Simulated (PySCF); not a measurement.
# C4H4S: results and run times by method

C4H4S (SMILES C#CC=CS) has 9 atoms, and is taken here as neutral and with spin multiplicity 1. A run at the M06-2X/def2-TZVP level (185 basis functions) took 39 s in PySCF, on 1 thread of an Intel Xeon at 2.5 GHz. Every run below took under a minute.

Neighbour distances: C–S 1.74 Å, C–C 1.22 to 1.42 Å, S–H 1.35 Å, C–H 1.07 to 1.09 Å. TDDFT calculation with polarisability, run with PySCF 2.14.0 (with in-house routines). Settings: def2-SVPD (139 functions); density fitting. CAM-B3LYP (6 singlets) took 28 s on 1 thread of an Intel Xeon at 2.5 GHz. Result: lowest singlet excitation 4.95 eV, HOMO–LUMO gap 7.64 eV.

The geometry is the same as above. Single point, computed with PySCF 2.14.0 (with in-house routines). Settings: def2-TZVP (185 functions); density fitting. M06-2X took 39 s on 1 thread of an Intel Xeon at 2.5 GHz. Result: energy −552.91592 hartree, HOMO–LUMO gap 7.26 eV, dipole 0.33 D.

Each time is the wall time of a single run on a host shared with other jobs, which makes it rough. The results hold for the settings shown, and need not be converged.
